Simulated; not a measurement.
# How long does HSE06 take for Mg27HO26?

The system is a supercell of composition Mg27HO26 with a charge of −1 per cell. A run at the HSE06 level (54 atoms, 1×1×1 shifted k mesh) took 33 s, on 8 threads of an Intel Xeon 6975P-C (Granite Rapids), building on an earlier run.

Cell: 54 atoms, edges of 9.025 Å, angles of 60°, 9.63 Å³ per atom. Single points with forces, run with an electronic-structure code. Settings: no spin polarisation. Each one ran with 8 threads of an Intel Xeon 6975P-C (Granite Rapids).

| Method | Basis | k mesh | Gap (eV) | Largest force (eV/Å) | Wall time | Notes |
| --- | --- | --- | --- | --- | --- | --- |
| PBE | PAW (an earlier set), 420 eV | 2×2×2 shifted | 0.48 | 0.483 | 9.3 s | started from an earlier run; also populations and analysis of states |
| r²SCAN | PAW (an earlier set), 500 eV | 2×2×2 shifted | 0.48 | 0.485 | 13 s |  |
| HSE06 | PAW (an earlier set), 420 eV | 1×1×1 shifted | 1.49 | 0.111 | 33 s | started from an earlier run; also populations and analysis of states |

No ratio to PBE is drawn for r²SCAN or HSE06, since the runs differ in settings. At one k point in this cell, the results of HSE06 may be off.

The HSE06 run was launched with `dft run input.yaml --threads 8 --pin off --max-ram 19783MiB --backend cpu --events-out ev --progress --plain --runs-dir out`.

Each time is the wall time of a single run on a shared host, where other jobs can slow it. The times of the program are those of a development build of December 2026. Gaps lie between the cell's highest filled and lowest empty level on the k mesh. The 1×1×1 mesh is coarse, and a denser one would cost more. The results hold for the settings shown, and need not be converged.
